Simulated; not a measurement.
# The cost of calculations on Cu2S2

Cu2S2 has 4 atoms, and is taken here as neutral and with spin multiplicity 1. A run at the CCSD(T)/def2-TZVPP level (212 basis functions) took 94 s, on 4 threads of an Arm Neoverse V1, building on an earlier run. Every run below took under five minutes.

Neighbour distances: Cu–Cu 2.53 Å, Cu–S 2.14 Å. Single points, computed with an electronic-structure code. Settings: no search from other starts. Each run used 4 threads of an Arm Neoverse V1.

| Method | Basis | Energy (hartree) | Correlation energy (hartree) | HOMO–LUMO gap (eV) | Dipole (D) | Wall time | Notes |
| --- | --- | --- | --- | --- | --- | --- | --- |
| PBE-D4 | def2-TZVP (164 functions) | −4076.72579 | – | 0.25 | 1.12 | 3.3 s | started from an earlier run; also forces |
| r²SCAN-D4 | def2-TZVP (164 functions) | −4077.46284 | – | 0.42 | – | 8.0 s | started from an earlier run |
| HF | 6-31G (80 functions) | −4072.24273 | – | 8.04 | – | 1.2 s |  |
| CAM-B3LYP-D4 | def2-TZVP (164 functions) | −4077.73446 | – | 4.40 | – | 6.5 s | started from an earlier run |
| PBE0-D4 | def2-TZVP (164 functions) | −4076.75248 | – | 2.15 | – | 6.0 s | started from an earlier run |
| r²SCANh-D4 | def2-TZVP (164 functions) | −4077.40424 | – | 1.16 | – | 9.0 s | started from an earlier run |
| MP2 | def2-TZVP (164 functions) | −4074.21955 | −1.28792 | – | – | 13 s | 28 frozen orbitals; started from an earlier run |
| RPA@PBE | def2-TZVP (164 functions) | −4074.49977 | −1.69218 | – | – | 13 s | 28 frozen orbitals; started from an earlier run |
| CCSD(T) | def2-TZVPP (212 functions) | −4074.31683 | −1.38243 | – | – | 94 s | 28 frozen orbitals; started from an earlier run |

No ratio to PBE-D4/def2-TZVP is drawn for the higher levels, since the runs differ in settings.

The CCSD(T)/def2-TZVPP run was launched with `dft run in.yaml --threads 4 --pin off --events-out ev --progress --plain --max-ram 4787MiB`.

Times are wall-clock times, each measured once on a shared host, where other jobs can slow it. The program was a development build of December 2026, and later builds may differ in speed. Results belong to these settings; their convergence is not shown here.
